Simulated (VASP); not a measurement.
# What PBE and HSE06 cost for RaSi2

The system is a crystal of composition RaSi2. A run at the HSE06 level (3 atoms, 6×6×4 k mesh) needed 43 min in VASP, with 1 MPI rank on an Intel Xeon.

Cell: 3 atoms, space group P-3m1, edges of 4.100, 4.100 and 5.608 Å, angles of 90°, 90° and 120°, 27.22 Å³ per atom. Single points with forces and stress, run with VASP 6.6.1. Settings: no spin polarisation.

| Method | Basis | k mesh | Gap (eV) | Pressure (GPa) | Largest force (eV/Å) | Wall time | Hardware | Notes |
| --- | --- | --- | --- | --- | --- | --- | --- | --- |
| PBE | PAW (Ra_sv, Si), 500 eV | 10×10×6 | none | 0.0 | 0.004 | 65 s | 1 MPI rank, AMD EPYC (Zen 5) | also fields on a grid |
| r²SCAN | PAW (Ra_sv, Si), 550 eV | 10×10×6 | none | −0.1 | 0.011 | 4.1 min | 1 MPI rank, AMD EPYC (Zen 5) |  |
| HSE06 | PAW (Ra_sv, Si), 400 eV | 6×6×4 | none | −0.9 | 0.102 | 43 min | 1 MPI rank, Intel Xeon |  |

No ratio to PBE is drawn for r²SCAN or HSE06, since the runs differ in hardware or settings. The times of r²SCAN and HSE06 include a first step with PBE, which took 58 s and 15 s.

Each step of the HSE06 run was launched with `mpirun -np 1 vasp_std > vasp.out`.

Each time is the wall time of a single run on a shared host, where other jobs can slow it. The results hold for the settings shown, and need not be converged.
